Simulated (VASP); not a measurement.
# What PBE and r²SCAN cost for Mg4FeO3

The system is a crystal of composition Mg4FeO3. A run at the r²SCAN level (8 atoms, 12×12×4 k mesh) finished in 29 min in VASP, with 1 MPI rank on an AMD EPYC (Zen 5).

Cell: 8 atoms, space group P4/mmm, edges of 2.674, 2.674 and 12.163 Å, angles of 90°, 10.87 Å³ per atom. Single points with forces, stress and populations, run with VASP 6.6.1. Settings: a 12×12×4 k mesh; spin-polarised.

| Method | Basis | Gap (eV) | Pressure (GPa) | Largest force (eV/Å) | Net moment (μB) | Wall time | Hardware |
| --- | --- | --- | --- | --- | --- | --- | --- |
| PBE | PAW (Fe, Mg, O), 600 eV | none | −0.6 | 0.007 | 2.16 | 6.1 min | 1 MPI rank, Intel Xeon 6975P-C (Granite Rapids) |
| r²SCAN | PAW (Fe, Mg, O), 660 eV | none | −4.4 | 0.402 | 2.28 | 29 min | 1 MPI rank, AMD EPYC (Zen 5) |

No cost ratio is given, since the runs differ in hardware and settings. The time of r²SCAN includes a first step with PBE, which took 8.1 min.

Each step of the r²SCAN run was launched with `mpirun -np 1 vasp_std > vasp.out`.

Each time is the wall time of a single run on a host shared with other jobs, which makes it rough. Results belong to these settings; their convergence is not shown here.
